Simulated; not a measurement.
# C2H7F2NSi2 at 8 levels of theory: results, times and hardware

C2H7F2NSi2 (SMILES C=C[SiH](F)N[SiH2]F) has 14 atoms, and is taken here as neutral and with spin multiplicity 1. A run at the CCSD(T)/def2-TZVPP level (337 basis functions) needed 11 s, on one NVIDIA H100 GPU and 2 threads of an AMD EPYC 7R13 (Zen 3).

Neighbour distances include: Si–F 1.60 Å, Si–N 1.71 to 1.72 Å, Si–C 1.84 Å, C–C 1.33 Å. Single points, run with an electronic-structure code. Each one ran with one NVIDIA H100 GPU and 2 threads of an AMD EPYC 7R13 (Zen 3).

| Method | Basis | Energy (hartree) | Correlation energy (hartree) | HOMO–LUMO gap (eV) | Dipole (D) | Wall time | Notes |
| --- | --- | --- | --- | --- | --- | --- | --- |
| PBE-D4 | def2-TZVPP (337 functions) | −913.53017 | – | 5.16 | 0.38 | 3.9 s | also forces |
| r²SCAN-D4 | def2-TZVPP (337 functions) | −913.98455 | – | 5.62 | 0.36 | 6.0 s | also forces |
| PBE0-D4 | def2-TZVPP (337 functions) | −913.60321 | – | 7.35 | – | 4.3 s |  |
| ωB97M-V | def2-TZVPP (337 functions) | −914.04855 | – | 11.62 | 0.35 | 9.5 s | also forces |
| ωB97X-V | def2-TZVPP (337 functions) | −913.99580 | – | 11.90 | – | 9.5 s |  |
| B2PLYP | def2-TZVPP (337 functions) | −913.73851 | – | – | – | 4.9 s | 15 frozen orbitals |
| MP2 | def2-QZVPP (635 functions) | −912.77412 | −1.36949 | – | – | 7.0 s | 15 frozen orbitals |
| CCSD(T) | def2-TZVPP (337 functions) | −912.72978 | −1.35995 | – | – | 11 s | 15 frozen orbitals |

No ratio to PBE-D4/def2-TZVPP is drawn for the higher levels, because of different settings or a GPU on a shared host.

The CCSD(T)/def2-TZVPP run was launched with `dft run in.yaml --threads 2 --pin off --events-out ev --progress --plain --max-ram 32768MiB --backend cuda --devices 0, --max-vram 18GiB`.

Each time is the wall time of a single run on a host shared with other jobs, which makes it rough. Other jobs may have used the GPU too. The program was a development build of December 2026, and later builds may differ in speed. Unless noted, its times include a search for a lower state from other starts. The results hold for the settings shown, and need not be converged.
